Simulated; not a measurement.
# What PBE and PBE0 cost for C28H24N6S6Si2

C28H24N6S6Si2 has 66 atoms, and is taken here with a charge of +1 and with spin multiplicity 2. A run at the PBE0-D4/def2-SVP level (740 basis functions) needed 30 s, on one NVIDIA H100 GPU and 4 threads of an AMD EPYC 7R13 (Zen 3). Every run below took under a minute.

Neighbour distances include: C–S 1.74 to 1.78 Å, Si–C 1.85 to 1.89 Å, C–N 1.32 to 1.35 Å, C–C 1.24 to 1.44 Å. Single points, computed with an electronic-structure code. Settings: def2-SVP (740 functions); unrestricted; no search from other starts; density fitting. Each run used one NVIDIA H100 GPU and 4 threads of an AMD EPYC 7R13 (Zen 3).
- PBE-D4 (started from an earlier run): 11 s; energy −4372.97664 hartree
- PBE0-D4: 30 s; energy −4373.25130 hartree

No ratio is drawn from the two times, since the runs differ in settings.

The PBE0-D4 run was launched with `dft run in.yaml --threads 4 --pin off --events-out ev --progress --plain --max-ram 66560MiB --backend cuda --devices 0, --max-vram 37GiB`.

Times are wall-clock times, each measured once on a shared host, where other jobs can slow it. Other jobs may have used the GPU too. The times of the program are those of a development build of December 2026. Results belong to these settings; their convergence is not shown here.
